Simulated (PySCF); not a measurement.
# The cost of calculations on TiHSBr3

TiHSBr3 has 6 atoms, and is taken here as neutral and with spin multiplicity 1. A run at the PBE-QIDH/def2-TZVPP level (264 basis functions) took 22 s in PySCF, on 2 threads of an Intel Xeon 6975P-C (Granite Rapids). Every run below took under five minutes.

Neighbour distances: Ti–Br 2.31 to 2.33 Å, Ti–S 2.25 Å, S–H 1.35 Å. Single points, run with PySCF 2.14.0. Settings: def2-TZVPP (264 functions); density fitting. Each one ran with 2 threads of an Intel Xeon 6975P-C (Granite Rapids).

| Method | Energy (hartree) | HOMO–LUMO gap (eV) | Dipole (D) | Wall time | Notes |
| --- | --- | --- | --- | --- | --- |
| PBE-D4 | −8969.46755 | 2.48 | 0.66 | 25 s |  |
| SVWN5 | −8956.99619 | 2.41 | 0.72 | 18 s |  |
| r²SCAN-D4 | −8970.91075 | 2.79 | 0.74 | 32 s |  |
| B3LYP-D4 | −8971.12367 | 4.04 | 0.74 | 19 s |  |
| PBE0-D4 | −8969.76207 | 4.49 | 0.76 | 19 s |  |
| ωB97M-V | −8970.46481 | 8.65 | 0.82 | 86 s |  |
| PBE-QIDH | −8968.50854 | – | – | 22 s | 52 frozen orbitals |

At the same numerical settings on the same kind of machine, r²SCAN-D4 took about 1.3 times as long as PBE-D4, PBE0-D4 about 0.76 times and PBE-QIDH about 0.89 times. A ratio under one can come from fewer iterations or a quieter host. No ratio to PBE-D4 is drawn for ωB97M-V, because of possibly different loads on the hosts.

The PBE-QIDH run was launched with `python input.py`.

Each time is the wall time of a single run on a host shared with other jobs, which makes it rough. Results belong to these settings; their convergence is not shown here.
